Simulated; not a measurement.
# The cost of calculations on C3H5ClF

C3H5ClF (SMILES FCC1C[Cl+]1) has 10 atoms, and is taken here with a charge of +1 and with spin multiplicity 1. A run at the r²SCAN-D4/def2-SVP level (99 basis functions) needed 1.7 s, on 2 threads of an Arm Neoverse V1. Every run below took under ten seconds.

Neighbour distances: C–Cl 1.80 to 1.85 Å, C–F 1.36 Å, C–C 1.47 to 1.50 Å, C–H 1.09 to 1.10 Å. Single points, run with an electronic-structure code. Each one ran with 2 threads of an Arm Neoverse V1.
- r²SCAN-D4 (def2-SVP, 99 functions; no search from other starts): 1.7 s; energy −676.55403 hartree
- HF (STO-3G, 34 functions): 0.14 s; energy −667.43107 hartree

No cost ratio is given, since the runs differ in settings.

The r²SCAN-D4/def2-SVP run was launched with `dft run input.yaml --threads 2 --pin off --max-ram 4350MiB --events-out events.jsonl --progress --plain --runs-dir runs`.

Times are wall-clock times, each measured once on a shared host, where other jobs can slow it. The program was a development build of December 2026, and later builds may differ in speed. Unless noted, its times include a search for a lower state from other starts. Results belong to these settings; their convergence is not shown here.
